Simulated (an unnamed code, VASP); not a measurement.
# The cost of calculations on MoMn2N3

The system is a crystal of composition MoMn2N3. A run at the r²SCAN level (6 atoms, 8×8×10 k mesh) needed 62 min in VASP, with 1 MPI rank on an Intel Xeon (Emerald Rapids).

Starting cell: 6 atoms, space group Cmmm, edges of 5.120, 5.120 and 3.446 Å, angles of 90°, 90° and 129.4°, 11.63 Å³ per atom. Relaxation of cell and atoms, computed with the unnamed code. Further output: populations. Settings: plane waves to 420 eV with PAW; a 3×3×4 k mesh; spin-polarised; PBE. Result: relaxed volume 10.24 Å³/atom, no gap, net moment 5.62 μB.

Another cell: 6 atoms, space group Cmmm, edges of 5.335, 5.335 and 3.026 Å, angles of 90°, 90° and 134.5°, 10.23 Å³ per atom. Single point with forces, stress, populations and fields on a grid, run with VASP 6.6.1. Settings: plane waves to 660 eV with PAW (Mn_pv, Mo_sv, N); an 8×8×10 k mesh; spin-polarised. r²SCAN took 62 min with 1 MPI rank on an Intel Xeon (Emerald Rapids). Result: no gap, pressure 6.6 GPa, largest force 0.334 eV/Å, net moment 6.90 μB.

The time of r²SCAN includes a first step with PBE, which took 14 min.

Each step of the r²SCAN run was launched with `mpirun -np 1 vasp_std > vasp.out`.

Each time is the wall time of a single run on a shared host, where other jobs can slow it. The 3×3×4 mesh is coarse, and a denser one would cost more. Some runs may not have reached the lowest state. The results hold for the settings shown, and need not be converged.
